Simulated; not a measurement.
# What PBE and CCSD(T) cost for BSiH6O

BSiH6O has 9 atoms, and is taken here with a charge of +1 and with spin multiplicity 1. A run at the CCSD(T)/def2-TZVPP level (188 basis functions) took 25 s, on 2 threads of an Arm Neoverse V2.

Neighbour distances include: Si–O 1.73 Å, B–Si 2.24 Å, B–O 1.55 Å, Si–H 1.46 to 1.56 Å. Single points, computed with an electronic-structure code. Settings: def2-TZVPP (188 functions). Each one ran with 2 threads of an Arm Neoverse V2.

| Method | Energy (hartree) | Correlation energy (hartree) | HOMO–LUMO gap (eV) | Wall time | Notes |
| --- | --- | --- | --- | --- | --- |
| PBE-D4 | −392.66711 | – | – | 1.5 s |  |
| r²SCAN-D4 | −392.86636 | – | – | 2.9 s |  |
| B3LYP-D4 | −392.98913 | – | – | 2.1 s |  |
| PBE0-D4 | −392.70896 | – | 8.15 | 1.9 s |  |
| ωB97M-V | −392.87719 | – | – | 6.5 s |  |
| CCSD(T) | −392.30459 | −0.52631 | – | 25 s | 7 frozen orbitals |

At the same numerical settings on the same kind of machine, r²SCAN-D4 took about 1.9 times as long as PBE-D4, ωB97M-V about 4.3 times and CCSD(T) about 16 times.

The CCSD(T) run was launched with `dft run in.yaml --threads 2 --pin off --events-out ev --progress --plain --max-ram 4352MiB`.

Each time is the wall time of a single run on a shared host, where other jobs can slow it. The program was a development build of December 2026, and later builds may differ in speed. Unless noted, its times include a search for a lower state from other starts. Results belong to these settings; their convergence is not shown here.
